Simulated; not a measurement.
# Si3H3F: results and run times by method

Si3H3F (SMILES F[Si](=[Si])[SiH3]) has 7 atoms, and is taken here as neutral and with spin multiplicity 1. A run at the r²SCAN-D4/def2-SVP level (83 basis functions) took 1.6 s, on 2 threads of an Intel Xeon Platinum 8259CL (Cascade Lake). Every run below took under ten seconds.

Neighbour distances: Si–Si 2.20 to 2.30 Å, Si–F 1.68 Å, Si–H 1.48 Å. Single points, run with an electronic-structure code. Hardware for each run: 2 threads of an Intel Xeon Platinum 8259CL (Cascade Lake).

| Method | Basis | Energy (hartree) | HOMO–LUMO gap (eV) | Wall time | Notes |
| --- | --- | --- | --- | --- | --- |
| r²SCAN-D4 | def2-SVP (83 functions) | −969.57792 | 0.80 | 1.6 s | no search from other starts |
| HF | STO-3G (35 functions) | −956.44077 | – | 0.28 s |  |

No ratio is drawn from the two times, since the runs differ in settings.

The r²SCAN-D4/def2-SVP run was launched with `dft run input.yaml --threads 2 --pin off --max-ram 4350MiB --events-out events.jsonl --progress --plain --runs-dir runs`.

Times are wall-clock times, each measured once on a host shared with other jobs, which makes it rough. The times of the program are those of a development build of December 2026. Unless noted, its times include a search for a lower state from other starts. Results belong to these settings; their convergence is not shown here.
